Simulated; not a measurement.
# Timings for C2GeO: r²SCAN, PBE0 and more

C2GeO (SMILES O=C=[C]=[Ge]) has 4 atoms, and is taken here as neutral and with spin multiplicity 3, which need not be its ground state. A run at the PBE0/def2-TZVPD level (168 basis functions) finished in 74 s, on 1 thread of an Arm Neoverse N1.

Neighbour distances: Ge–C 1.93 Å, C–O 1.18 Å, C–C 1.28 Å. Single points, run with an electronic-structure code. Settings: unrestricted. Each one ran with 1 thread of an Arm Neoverse N1.

| Method | Basis | Energy (hartree) | Wall time | Notes |
| --- | --- | --- | --- | --- |
| r²SCAN-D4 | def2-SVP (74 functions) | −2227.84342 | 43 s | no search from other starts |
| HF | STO-3G (33 functions) | −2200.23341 | 56 s |  |

No cost ratio is given, since the runs differ in settings. ⟨S²⟩ of the unrestricted determinant reaches 2.15, against 2.00 for a pure spin state.

Another geometry was used too. Neighbour distances: Ge–C 1.75 Å, C–O 1.16 Å, C–C 1.30 Å. Single point, computed with an electronic-structure code. Settings: def2-TZVPD (168 functions); unrestricted. PBE0 took 74 s on 1 thread of an Arm Neoverse N1. Result: energy −2227.91703 hartree.

The PBE0/def2-TZVPD run was launched with `dft run input.yaml --threads 1 --pin off --max-ram 2610MiB --events-out events.jsonl --progress --plain --runs-dir runs`.

Each time is the wall time of a single run on a shared host, where other jobs can slow it. The times of the program are those of a development build of December 2026. Unless noted, its times include a search for a lower state from other starts. Results belong to these settings; their convergence is not shown here.
